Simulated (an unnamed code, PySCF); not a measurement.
C4H3F2NS at 5 levels of theory: results, times and hardware

C4H3F2NS (SMILES FC(F)c1cnsc1) has 11 atoms, and is taken here as neutral and with spin multiplicity 1. A run at the CCSD(T)/def2-SVP level (131 basis functions) finished in 23 s in the unnamed code, on 4 threads of an Arm Neoverse V1.

Neighbour distances include: N–S 1.63 Å, C–S 1.70 Å, C–F 1.36 Å, C–N 1.30 Å. NMR calculations, run with PySCF 2.14.0 (with in-house routines). Settings: density fitting. Each run used 1 thread of an Arm Neoverse V2.

Method  Basis                         Mean C shielding (ppm)  Mean H shielding (ppm)  HOMO–LUMO gap (eV)  Notes
OLYP    aug-pcSseg-1 (242 functions)  44.4                    23.46                   4.70
PBE0    pcSseg-1 (158 functions)      42.9                    23.45                   6.70                also field gradients

Another geometry was used too. Neighbour distances include: N–S 1.67 Å, C–S 1.72 Å, C–F 1.36 Å, C–N 1.31 Å. Single points, run with the unnamed code. Hardware for each run: 4 threads of an Arm Neoverse V1.

Method   Basis                       Energy (hartree)  Correlation energy (hartree)  Wall time  Notes
MP2      def2-TZVPP (301 functions)  −805.72547        −1.49869                      8.1 s      12 frozen orbitals
CCSD(T)  def2-SVP (131 functions)    −804.85245        −1.25707                      23 s       12 frozen orbitals

No ratio is drawn from the two times, since the runs differ in settings.

Neighbour distances include: N–S 1.63 Å, C–S 1.70 Å, C–F 1.36 Å, C–N 1.30 Å. Single point, run with the unnamed code. Settings: def2-SVP (131 functions); no search from other starts. r²SCAN-D4 took 1.7 s on 4 threads of an Arm Neoverse V1. Result: energy −806.17786 hartree.

The CCSD(T)/def2-SVP run was launched with:
    dft run input.yaml --threads 4 --pin off --max-ram 7830MiB --events-out events.jsonl --progress --plain --runs-dir runs

Times are wall-clock times, each measured once on a shared host, where other jobs can slow it. The times of the unnamed code are those of a development build of December 2026. Unless noted, its times include a search for a lower state from other starts. Results belong to these settings; their convergence is not shown here.
